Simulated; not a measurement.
# The cost of calculations on NHS

NHS has 3 atoms, and is taken here as neutral and with spin multiplicity 3, which need not be its ground state. A run at the CCSD(T)/def2-QZVPP level (157 basis functions) needed 16 s, on 4 threads of an Arm Neoverse N1. Every run below took under a minute.

Neighbour distances: N–S 1.63 Å, S–H 1.35 Å. Single points, computed with an electronic-structure code. Settings: unrestricted.

| Method | Basis | Energy (hartree) | Correlation energy (hartree) | Dipole (D) | Wall time | Hardware | Notes |
| --- | --- | --- | --- | --- | --- | --- | --- |
| PBE | cc-pVDZ (37 functions) | −453.19649 | – | – | 0.51 s | 1 thread, AMD EPYC 7R13 (Zen 3) |  |
| r²SCAN | cc-pVDZ (37 functions) | −453.37840 | – | 2.07 | 1.3 s | 1 thread, AMD EPYC 7R13 (Zen 3) | also forces |
| HF | cc-pVDZ (37 functions) | −452.49186 | – | – | 0.25 s | 1 thread, AMD EPYC 7R13 (Zen 3) |  |
| B3LYP | cc-pVDZ (37 functions) | −453.44774 | – | – | 0.67 s | 1 thread, AMD EPYC 7R13 (Zen 3) |  |
| HSE06 | cc-pVDZ (37 functions) | −453.22051 | – | – | 0.86 s | 1 thread, AMD EPYC 7R13 (Zen 3) |  |
| PBE0 | cc-pVDZ (37 functions) | −453.23036 | – | 2.04 | 0.85 s | 1 thread, AMD EPYC 7R13 (Zen 3) | also forces |
| B2PLYP | cc-pVDZ (37 functions) | −453.23789 | – | – | 0.82 s | 1 thread, AMD EPYC 7R13 (Zen 3) | 6 frozen orbitals |
| RPA@PBE | cc-pVDZ (37 functions) | −452.89344 | −0.43060 | – | 0.65 s | 1 thread, AMD EPYC 7R13 (Zen 3) | 6 frozen orbitals |
| CCSD(T) | cc-pVDZ (37 functions) | −452.76990 | −0.27803 | – | 1.7 s | 1 thread, AMD EPYC 7R13 (Zen 3) | 6 frozen orbitals; also forces |
| CCSD(T) | def2-QZVPP (157 functions) | −452.92725 | −0.38711 | – | 16 s | 4 threads, Arm Neoverse N1 | 6 frozen orbitals |
| CCSDT(Q) | cc-pVDZ (37 functions) | −452.77159 | −0.27972 | – | 13 s | 1 thread, AMD EPYC 7R13 (Zen 3) | 6 frozen orbitals |
| CCSDTQ | cc-pVDZ (37 functions) | −452.77154 | −0.27968 | – | 50 s | 1 × NVIDIA H100 + 2 threads, AMD EPYC 7R13 (Zen 3) | 6 frozen orbitals |

No ratio to PBE/cc-pVDZ is drawn for the higher levels, because of different hardware or settings or searches for a lower state. CCSDTQ/cc-pVDZ lies 1.64 millihartree below CCSD(T)/cc-pVDZ.

The CCSD(T)/def2-QZVPP run was launched with `dft run in.yaml --threads 4 --pin off --events-out ev --progress --plain --max-ram 9574MiB`.

Each time is the wall time of a single run on a shared host, where other jobs can slow it. Other jobs may have used the GPU too. The program was a development build of December 2026, and later builds may differ in speed. Unless noted, its times include a search for a lower state from other starts. Results belong to these settings; their convergence is not shown here.
